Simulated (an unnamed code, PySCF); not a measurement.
C3H10BNO2: results and run times by method

C3H10BNO2 (SMILES CNC(C)B(O)O) has 17 atoms, and is taken here as neutral and with spin multiplicity 1.

Neighbour distances include: C–N 1.45 to 1.47 Å, B–O 1.35 to 1.36 Å, C–C 1.54 Å, B–C 1.62 Å. Single points, computed with the unnamed code. Hardware for each run: 4 threads of an Arm Neoverse V1.

Method     Basis                     Energy (hartree)  Wall time  Notes
r²SCAN-D4  def2-SVP (148 functions)  −350.04072        2.0 s      no search from other starts
HF         STO-3G (45 functions)     −343.95076        0.18 s

No cost ratio is given, since the runs differ in settings.

Another geometry was used too. Neighbour distances include: C–N 1.45 to 1.46 Å, B–O 1.35 to 1.36 Å, C–C 1.54 Å, B–C 1.61 Å. TDDFT calculation with polarisability and fields on a grid, run with PySCF 2.14.0 (with in-house routines). Settings: def2-SVPD (226 functions); density fitting; PBE0 (6 singlets and 2 triplets). Result: lowest singlet excitation 5.38 eV, HOMO–LUMO gap 6.29 eV.

The r²SCAN-D4/def2-SVP run was launched with:
    dft run input.yaml --threads 4 --pin off --max-ram 7830MiB --events-out events.jsonl --progress --plain --runs-dir runs

Each time is the wall time of a single run on a shared host, where other jobs can slow it. The times of the unnamed code are those of a development build of December 2026. Unless noted, its times include a search for a lower state from other starts. Results belong to these settings; their convergence is not shown here.
